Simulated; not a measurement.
The cost of calculations on CBInO

CBInO (SMILES [B]1[C]2[In]<-[O]12) has 4 atoms, and is taken here as neutral and with spin multiplicity 3, which need not be its ground state. A run at the r²SCAN-D4/def2-SVP level (68 basis functions) finished in 5.7 s, on 1 thread of an Arm Neoverse N1. Every run below took under ten seconds.

Neighbour distances include: In–O 2.34 Å, In–C 2.30 Å, C–O 1.58 Å, B–O 1.36 Å. Single points, run with an electronic-structure code. Settings: unrestricted. Hardware for each run: 1 thread of an Arm Neoverse N1.

Method     Basis                    Energy (hartree)  Wall time  Notes
r²SCAN-D4  def2-SVP (68 functions)  −328.05501        5.7 s      no search from other starts; core potential
HF         STO-3G (42 functions)    −5818.31706       3.6 s

No ratio is drawn from the two times, since the runs differ in settings.

The r²SCAN-D4/def2-SVP run was launched with:
    dft run input.yaml --threads 1 --pin off --max-ram 2610MiB --events-out events.jsonl --progress --plain --runs-dir runs

Times are wall-clock times, each measured once on a host shared with other jobs, which makes it rough. The times of the program are those of a development build of December 2026. Unless noted, its times include a search for a lower state from other starts. The results hold for the settings shown, and need not be converged.
